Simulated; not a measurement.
# How long does B2PLYP take for C10H12N2?

C10H12N2 has 24 atoms, and is taken here with a charge of +1 and with spin multiplicity 2. A run at the B2PLYP/def2-TZVP level (444 basis functions) needed 38 s, on 6 threads of an Intel Xeon at 2.7 GHz, building on an earlier run. Every run below took under a minute.

Neighbour distances: C–N 1.37 to 1.45 Å, C–C 1.38 to 1.45 Å, C–H 1.09 to 1.10 Å. Single points, run with an electronic-structure code. Settings: unrestricted; no search from other starts. Each run used 6 threads of an Intel Xeon at 2.7 GHz.
- PBE-D4 (def2-TZVP, 444 functions; started from an earlier run): 12 s; energy −497.09384 hartree
- HSE06-D3(BJ) (def2-mTZVP, 264 functions): 12 s; energy −497.05274 hartree
- PBE0-D4 (def2-TZVP, 444 functions): 38 s; energy −497.12962 hartree
- B2PLYP (def2-TZVP, 444 functions; 12 frozen orbitals; started from an earlier run): 38 s; energy −497.25139 hartree

No ratio to PBE-D4/def2-TZVP is drawn for HSE06-D3(BJ)/def2-mTZVP, PBE0-D4/def2-TZVP or B2PLYP/def2-TZVP, because of different settings or a start from an earlier run.

The B2PLYP/def2-TZVP run was launched with `dft run in.yaml --threads 6 --pin off --events-out ev --progress --plain --max-ram 7833MiB`.

Times are wall-clock times, each measured once on a host shared with other jobs, which makes it rough. The times of the program are those of a development build of December 2026. Results belong to these settings; their convergence is not shown here.
